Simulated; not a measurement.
# How long does HSE06 take for NaSi11N16?

The system is a supercell of composition NaSi11N16 with a charge of −3 per cell. A run at the HSE06 level (28 atoms, 1×1×1 shifted k mesh) took 8.3 s, on 8 threads of an Intel Xeon Platinum 8375C (Ice Lake), building on an earlier run. Every run below took under ten seconds.

Cell: 28 atoms, edges of 7.663, 7.663 and 5.852 Å, angles of 90°, 90° and 120°, 10.63 Å³ per atom. Single points with forces, run with an electronic-structure code. Settings: a 1×1×1 shifted k mesh; no spin polarisation. Hardware for each run: 8 threads of an Intel Xeon Platinum 8375C (Ice Lake).
- LDA (plane waves to 420 eV with PAW (an earlier set)): 3.4 s; gap 4.15 eV, largest force 0.206 eV/Å
- PBE (plane waves to 550 eV with PAW (an earlier set)): 2.1 s; gap 4.25 eV, largest force 0.029 eV/Å
- r²SCAN (plane waves to 500 eV with PAW (an earlier set)): 5.5 s; gap 4.84 eV, largest force 0.279 eV/Å
- HSE06 (plane waves to 420 eV with PAW (an earlier set); started from an earlier run; also populations and analysis of states): 8.3 s; gap 5.76 eV, largest force 0.297 eV/Å

No ratio to PBE is drawn for r²SCAN or HSE06, since the runs differ in settings. The gap is 1.61 eV wider with HSE06 than with LDA.

The HSE06 run was launched with `dft run input.yaml --threads 8 --pin off --max-ram 18841MiB --backend cpu --events-out ev --progress --plain --runs-dir out`.

Times are wall-clock times, each measured once on a host shared with other jobs, which makes it rough. The times of the program are those of a development build of December 2026. Gaps lie between the cell's highest filled and lowest empty level on the k mesh. The 1×1×1 mesh is coarse, and a denser one would cost more. The results hold for the settings shown, and need not be converged.
